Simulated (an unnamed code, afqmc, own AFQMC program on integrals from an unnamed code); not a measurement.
HfB: results and run times by method

HfB has 2 atoms, and is taken here as neutral and with spin multiplicity 2. A run at the full CI/def2-SVP level (46 basis functions) needed 4.0 min in the unnamed code, on one NVIDIA H100 GPU and 5 threads of an AMD EPYC 7R13 (Zen 3). Every run below took under five minutes.

Neighbour distances: Hf–B 2.17 Å. Single points, run with the unnamed code. Settings: core potential.

Method   Basis                      Energy (hartree)  Correlation energy (hartree)  Wall time  Hardware                                            Notes
PBE      def2-TZVPP (87 functions)  −72.59333         –                             47 s       1 thread, AMD EPYC 7R13 (Zen 3)                     unrestricted
B97M-V   def2-TZVPP (87 functions)  −72.61711         –                             3.8 min    1 thread, AMD EPYC 7R13 (Zen 3)                     unrestricted
r²SCAN   def2-TZVPP (87 functions)  −72.61509         –                             4.4 min    1 thread, AMD EPYC 7R13 (Zen 3)                     unrestricted
HF       def2-TZVPP (87 functions)  −71.94382         –                             14 s       1 thread, AMD EPYC 7R13 (Zen 3)                     unrestricted
B3LYP    def2-TZVPP (87 functions)  −72.63175         –                             40 s       1 thread, AMD EPYC 7R13 (Zen 3)                     unrestricted
PBE0     def2-TZVPP (87 functions)  −72.55946         –                             60 s       1 thread, AMD EPYC 7R13 (Zen 3)                     unrestricted
ωB97M-V  def2-TZVPP (87 functions)  −72.50806         –                             1.9 min    1 thread, AMD EPYC 7R13 (Zen 3)                     unrestricted
B2PLYP   def2-TZVPP (87 functions)  −72.40986         –                             86 s       1 thread, AMD EPYC 7R13 (Zen 3)                     5 frozen orbitals; unrestricted
RPA@PBE  def2-TZVPP (87 functions)  −72.22012         −0.30513                      55 s       1 thread, AMD EPYC 7R13 (Zen 3)                     5 frozen orbitals; unrestricted
full CI  def2-SVP (46 functions)    −72.04293         –                             4.0 min    1 × NVIDIA H100 + 5 threads, AMD EPYC 7R13 (Zen 3)  5 frozen orbitals; restricted open-shell

No ratio to PBE/def2-TZVPP is drawn for the higher levels, because of different hardware or settings or searches for a lower state. ⟨S²⟩ of the unrestricted determinant reaches 2.38, against 0.75 for a pure spin state.

The geometry is the same as above. Single point, computed with afqmc (an in-house AFQMC program). Settings: def2-SVP (46 functions); restricted open-shell; 7 correlated electrons; integrals made beforehand; AFQMC/HF (phaseless, with the HF trial state; statistical error 0.92 millihartree). Result: energy −72.02353 hartree.

Another geometry was used too. No bond of normal length joins Hf and B, which come within 7.55 Å. The geometry need not be a minimum. Single point, computed with the unnamed code. Settings: def2-TZVP (71 functions); unrestricted; core potential. CCSDT(Q) (5 frozen orbitals) took 3.2 min on one NVIDIA H100 GPU and 1 thread of an AMD EPYC 7R13 (Zen 3). Result: energy −72.02598 hartree, correlation energy −0.12577 hartree.

⟨S²⟩ of the unrestricted determinant reaches 1.78, against 0.75 for a pure spin state.

The full CI/def2-SVP run was launched with:
    dft run in.yaml --threads 5 --pin off --events-out ev --progress --plain --max-ram 82944MiB --backend cuda --devices 0, --max-vram 75GiB

Times are wall-clock times, each measured once on a shared host, where other jobs can slow it. Other jobs may have used the GPU too. The times of the unnamed code are those of a development build of December 2026. Unless noted, its times include a search for a lower state from other starts. The results hold for the settings shown, and need not be converged.
